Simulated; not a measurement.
# What HF and r²SCAN cost for C2H9AlOS

C2H9AlOS (SMILES C[O][AlH2-][SH+]C) has 14 atoms, and is taken here as neutral and with spin multiplicity 1. A run at the r²SCAN-D4/def2-SVP level (123 basis functions) took 2.9 s, on 2 threads of an Arm Neoverse V1. Every run below took under ten seconds.

Neighbour distances include: Al–S 2.52 Å, C–S 1.82 Å, Al–O 1.66 Å, C–O 1.40 Å. Single points, run with an electronic-structure code. Each run used 2 threads of an Arm Neoverse V1.

| Method | Basis | Energy (hartree) | HOMO–LUMO gap (eV) | Wall time | Notes |
| --- | --- | --- | --- | --- | --- |
| r²SCAN-D4 | def2-SVP (123 functions) | −797.03325 | 5.33 | 2.9 s | no search from other starts |
| HF | STO-3G (42 functions) | −786.08844 | – | 0.20 s |  |

No cost ratio is given, since the runs differ in settings.

The r²SCAN-D4/def2-SVP run was launched with `dft run input.yaml --threads 2 --pin off --max-ram 5220MiB --events-out events.jsonl --progress --plain --runs-dir runs`.

Times are wall-clock times, each measured once on a host shared with other jobs, which makes it rough. The times of the program are those of a development build of December 2026. Unless noted, its times include a search for a lower state from other starts. Results belong to these settings; their convergence is not shown here.
